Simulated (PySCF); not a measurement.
# How long does ωB97X take for HfH5S3O?

HfH5S3O has 10 atoms, and is taken here with a charge of +1 and with spin multiplicity 1. A run at the ωB97X level (125 basis functions) took 11 s in PySCF, on 2 threads of an Arm Neoverse V1, building on an earlier run. Every run below took under a minute.

Neighbour distances: Hf–S 2.40 to 2.41 Å, Hf–O 2.22 Å, S–H 1.36 Å, O–H 0.97 to 0.98 Å. Single points with forces, computed with PySCF 2.14.0. Settings: Hf def2-SVP with ECP60, S def2-SVP, H def2-SVP, O def2-SVP (125 functions); density fitting; started from an earlier run. Each run used 2 threads of an Arm Neoverse V1.

| Method | Energy (hartree) | HOMO–LUMO gap (eV) | Wall time |
| --- | --- | --- | --- |
| BP86 | −1320.52534 | 3.73 | 8.8 s |
| PBE | −1319.73448 | 3.74 | 9.3 s |
| M06-L | −1320.34647 | 4.14 | 14 s |
| ωB97X | −1320.29070 | 10.04 | 11 s |

No ratio to PBE is drawn for M06-L or ωB97X, because of a start from an earlier run.

The ωB97X run was launched with `OMP_NUM_THREADS=2 python run.py`.

Times are wall-clock times, each measured once on a shared host, where other jobs can slow it. The results hold for the settings shown, and need not be converged.
